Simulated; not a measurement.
Timings for BeZn14O16: PBE, HSE06 and more

The system is a supercell of composition BeZn14O16 with a charge of −2 per cell. A run at the HSE06 level (31 atoms, 1×1×1 shifted k mesh) finished in 41 s, on 8 threads of an Arm Neoverse V1.

Cell: 31 atoms, edges of 6.560, 6.560 and 10.588 Å, angles of 90°, 90° and 120°, 12.73 Å³ per atom. Single points with forces, run with an electronic-structure code. Settings: no spin polarisation. Each one ran with 8 threads of an Arm Neoverse V1.

Method  Basis                         k mesh         Gap (eV)  Largest force (eV/Å)  Wall time
LDA     PAW (an earlier set), 420 eV  1×1×1 shifted  3.01      0.518                 3.1 s
PBE     PAW (an earlier set), 420 eV  2×2×2 shifted  2.03      0.163                 8.9 s
r²SCAN  PAW (an earlier set), 500 eV  1×1×1 shifted  3.57      0.324                 5.7 s
HSE06   PAW (an earlier set), 420 eV  1×1×1 shifted  4.88      0.364                 41 s

On like hardware and at like settings, HSE06 took about 13 times as long as LDA. No ratio to LDA is drawn for r²SCAN, since the runs differ in settings. The gap is 1.87 eV wider with HSE06 than with LDA. At one k point in this cell, the results of HSE06 may be off.

The HSE06 run was launched with:
    dft run input.yaml --threads 8 --pin off --max-ram 19783MiB --backend cpu --events-out ev --progress --plain --runs-dir out

Each time is the wall time of a single run on a host shared with other jobs, which makes it rough. The times of the program are those of a development build of December 2026. Gaps lie between the cell's highest filled and lowest empty level on the k mesh. The 1×1×1 mesh is coarse, and a denser one would cost more. Results belong to these settings; their convergence is not shown here.
